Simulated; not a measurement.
# AgGe2 at 3 levels of theory: results, times and hardware

AgGe2 has 3 atoms, and is taken here with a charge of −1 and with spin multiplicity 3, which need not be its ground state. A run at the PBE0-D4/def2-TZVPD level (148 basis functions) needed 24 s, on 4 threads of an Arm Neoverse V2.

Neighbour distances: Ag–Ge 2.56 Å, Ge–Ge 2.31 Å. Single points, computed with an electronic-structure code. Settings: def2-TZVPD (148 functions); unrestricted; no search from other starts; core potential. Each run used 4 threads of an Arm Neoverse V2.

| Method | Energy (hartree) | Wall time | Notes |
| --- | --- | --- | --- |
| PBE-D4 | −4300.43010 | 8.0 s | started from an earlier run |
| r²SCAN-D4 | −4301.06536 | 23 s | started from an earlier run |
| PBE0-D4 | −4300.50128 | 24 s |  |

No ratio to PBE-D4 is drawn for r²SCAN-D4 or PBE0-D4, because of different settings or a start from an earlier run. The highest filled level lies above zero in at least one run, where the extra charge is then held only by the finite basis.

The PBE0-D4 run was launched with `dft run in.yaml --threads 4 --pin off --events-out ev --progress --plain --max-ram 3916MiB`.

Each time is the wall time of a single run on a shared host, where other jobs can slow it. The times of the program are those of a development build of December 2026. Results belong to these settings; their convergence is not shown here.
